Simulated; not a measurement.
# What HF and r²SCAN cost for BSiAsH4

BSiAsH4 has 7 atoms, and is taken here as neutral and with spin multiplicity 1. A run at the r²SCAN-D4/def2-SVP level (84 basis functions) finished in 5.1 s, on 1 thread of an AMD EPYC (Zen 3). Every run below took under ten seconds.

Neighbour distances: Si–As 2.11 Å, B–Si 2.13 Å, Si–H 1.46 Å, B–H 1.17 to 1.19 Å. Single points, run with an electronic-structure code. Hardware for each run: 1 thread of an AMD EPYC (Zen 3).

| Method | Basis | Energy (hartree) | HOMO–LUMO gap (eV) | Wall time | Notes |
| --- | --- | --- | --- | --- | --- |
| r²SCAN-D4 | def2-SVP (84 functions) | −2552.10006 | 2.38 | 5.1 s | no search from other starts |
| HF | STO-3G (36 functions) | −2521.44871 | – | 0.74 s |  |

No cost ratio is given, since the runs differ in settings.

The r²SCAN-D4/def2-SVP run was launched with `dft run input.yaml --threads 1 --pin off --max-ram 2610MiB --events-out events.jsonl --progress --plain --runs-dir runs`.

Each time is the wall time of a single run on a host shared with other jobs, which makes it rough. The times of the program are those of a development build of December 2026. Unless noted, its times include a search for a lower state from other starts. The results hold for the settings shown, and need not be converged.
